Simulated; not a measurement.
# GaBGeSiH4 at 2 levels of theory: results, times and hardware

GaBGeSiH4 has 8 atoms, and is taken here as neutral and with spin multiplicity 1. A run at the r²SCAN-D4/def2-SVP level (116 basis functions) needed 1.2 s, on 2 threads of an Intel Xeon 6975P-C (Granite Rapids).

Neighbour distances include: Ga–Ge 2.64 Å, Ge–Si 2.19 Å, Ga–B 2.17 Å, Si–H 1.49 Å. Single points, computed with an electronic-structure code. Each one ran with 2 threads of an Intel Xeon 6975P-C (Granite Rapids).

| Method | Basis | Energy (hartree) | HOMO–LUMO gap (eV) | Wall time | Notes |
| --- | --- | --- | --- | --- | --- |
| r²SCAN-D4 | def2-SVP (116 functions) | −4317.85667 | 1.79 | 1.2 s | no search from other starts |
| HF | STO-3G (54 functions) | −4264.73446 | – | 1.2 s |  |

No ratio is drawn from the two times, since the runs differ in settings.

The r²SCAN-D4/def2-SVP run was launched with `dft run input.yaml --threads 2 --pin off --max-ram 4350MiB --events-out events.jsonl --progress --plain --runs-dir runs`.

Each time is the wall time of a single run on a host shared with other jobs, which makes it rough. The program was a development build of December 2026, and later builds may differ in speed. Unless noted, its times include a search for a lower state from other starts. The results hold for the settings shown, and need not be converged.
